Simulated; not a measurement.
# C6H4O3: results and run times by method

C6H4O3 (SMILES O=CC1=CC(=O)C=C1O) has 13 atoms, and is taken here as neutral and with spin multiplicity 1. A run at the CCSD(T)/def2-SVP level (146 basis functions) finished in 80 s, on 2 threads of an Intel Xeon at 2.7 GHz. Every run below took under five minutes.

Neighbour distances: C–O 1.21 to 1.32 Å, C–C 1.35 to 1.54 Å, O–H 0.99 Å, C–H 1.09 to 1.11 Å. Single points, run with an electronic-structure code. Each run used 2 threads of an Intel Xeon at 2.7 GHz.

| Method | Basis | Energy (hartree) | Correlation energy (hartree) | Wall time | Notes |
| --- | --- | --- | --- | --- | --- |
| MP2 | def2-TZVPP (335 functions) | −455.86433 | −1.60893 | 24 s | 9 frozen orbitals |
| CCSD(T) | def2-SVP (146 functions) | −455.11581 | −1.39140 | 80 s | 9 frozen orbitals |

No ratio is drawn from the two times, since the runs differ in settings.

Another geometry was used too. Neighbour distances: C–O 1.20 to 1.33 Å, C–C 1.34 to 1.51 Å, O–H 0.97 Å, C–H 1.07 to 1.11 Å. Single point, run with an electronic-structure code. Settings: def2-SVP (146 functions); no search from other starts. r²SCAN-D4 took 2.9 s on 2 threads of an Intel Xeon at 2.7 GHz. Result: energy −456.07652 hartree, HOMO–LUMO gap 2.05 eV.

The CCSD(T)/def2-SVP run was launched with `dft run input.yaml --threads 2 --pin off --max-ram 5220MiB --events-out events.jsonl --progress --plain --runs-dir runs`.

Times are wall-clock times, each measured once on a shared host, where other jobs can slow it. The program was a development build of December 2026, and later builds may differ in speed. Unless noted, its times include a search for a lower state from other starts. Results belong to these settings; their convergence is not shown here.
